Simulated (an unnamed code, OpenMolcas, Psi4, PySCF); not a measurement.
How long does CCSD(T) take for C4H6?

C4H6 (SMILES C=C=CC) has 10 atoms, and is taken here as neutral and with spin multiplicity 1. A run at the CCSD(T)/cc-pVDZ level (86 basis functions) took 19 s in the unnamed code, on 1 thread of an Arm Neoverse V1.

Neighbour distances: C–C 1.30 to 1.50 Å, C–H 1.09 Å. Single points, run with the unnamed code. Settings: cc-pVDZ (86 functions). Hardware for each run: 1 thread of an Arm Neoverse V1.

Method   Energy (hartree)  Correlation energy (hartree)  HOMO–LUMO gap (eV)  Wall time  Notes
SVWN5    −154.49204        –                             5.45                3.9 s
revPBE   −155.93566        –                             5.57                5.4 s
r²SCAN   −155.87828        –                             5.99                9.6 s
HF       −154.91318        –                             14.21               3.3 s
B3LYP    −155.98152        –                             7.29                5.7 s
PBE0     −155.78299        –                             7.75                5.7 s
ωB97M-V  −155.88899        –                             12.10               51 s
B2PLYP   −155.79323        –                             –                   8.7 s      4 frozen orbitals
MP2      −155.44689        −0.53370                      –                   3.3 s      4 frozen orbitals
RPA@PBE  −155.76373        −0.87951                      –                   12 s       4 frozen orbitals
CCSD(T)  −155.51469        −0.60151                      –                   19 s       4 frozen orbitals

On like hardware and at like settings, ωB97M-V took about 13 times as long as SVWN5, B2PLYP about 2.2 times and MP2 about 0.85 times. A ratio under one can come from fewer iterations or a quieter host. No ratio to SVWN5 is drawn for RPA@PBE or CCSD(T), since the runs differ in settings. MP2 gives 89 % of the correlation energy of CCSD(T).

The geometry is the same as above. Single points, run with Psi4 1.11. Settings: cc-pVDZ (86 functions).

Method      Energy (hartree)  Correlation energy (hartree)  HOMO–LUMO gap (eV)  Dipole (D)  Hardware                                       Notes
PBE         −155.75890        –                             5.54                0.46        1 thread, AMD EPYC 9R45 (Zen 5)
r²SCAN      −155.87829        –                             5.99                0.47        1 thread, Intel Xeon 6975P-C (Granite Rapids)
HF          −154.91318        –                             14.21               0.42        1 thread, Intel Xeon 6975P-C (Granite Rapids)  also forces
PBE0        −155.78299        –                             7.75                0.44        1 thread, Intel Xeon 6975P-C (Granite Rapids)  also forces
DSD-PBEP86  −155.61923        –                             –                   –           1 thread, AMD EPYC 7B13 (Zen 3)                4 frozen orbitals; density fitting for correlation
MP2         −155.44689        −0.53370                      –                   –           1 thread, Intel Xeon 6975P-C (Granite Rapids)  4 frozen orbitals
MP3         −155.48640        −0.57321                      –                   –           1 thread, AMD EPYC 7B13 (Zen 3)                4 frozen orbitals
CCSD        −155.49361        −0.58043                      –                   –           1 thread, Intel Xeon 6975P-C (Granite Rapids)  4 frozen orbitals

MP2 gives 92 % of the correlation energy of CCSD.

The geometry is the same as above. Single points, run with PySCF 2.14.0. Settings: cc-pVDZ (86 functions). Hardware for each run: 1 thread of an Arm Neoverse V2.

Method   Energy (hartree)  Correlation energy (hartree)  HOMO–LUMO gap (eV)  Dipole (D)  Notes
PBE      −155.75890        –                             5.54                0.46
r²SCAN   −155.87827        –                             5.99                0.47
B3LYP    −155.98152        –                             7.29                0.44
B2PLYP   −155.79323        –                             –                   –           4 frozen orbitals
CCSD(T)  −155.51469        −0.60151                      –                   –           4 frozen orbitals

The geometry is the same as above. Single points, run with OpenMolcas 26.06. Settings: cc-pVDZ (86 functions). Each one ran with 1 thread of an Arm Neoverse V1.

Method   Energy (hartree)  Correlation energy (hartree)  HOMO–LUMO gap (eV)  Dipole (D)  Notes
PBE      −155.75890        –                             5.54                0.46        also forces
r²SCAN   −155.87826        –                             5.99                0.47        also forces
HF       −154.91318        –                             14.21               0.42        also forces
PBE0     −155.78299        –                             7.75                0.44        also forces
B2PLYP   −155.79323        –                             –                   –           4 frozen orbitals
MP2      −155.44689        −0.53370                      –                   –           4 frozen orbitals
CCSD(T)  −155.51469        −0.60151                      –                   –           4 frozen orbitals

MP2 gives 89 % of the correlation energy of CCSD(T).

The CCSD(T) (unnamed code) run was launched with:
    dft run molecule.yaml --threads 1 --pin off --max-ram 3480MiB --events-out events.jsonl --progress --plain --runs-dir runs

Times are wall-clock times, each measured once on a host shared with other jobs, which makes it rough. The times of the unnamed code are those of a development build of December 2026. Unless noted, its times include a search for a lower state from other starts. The results hold for the settings shown, and need not be converged.
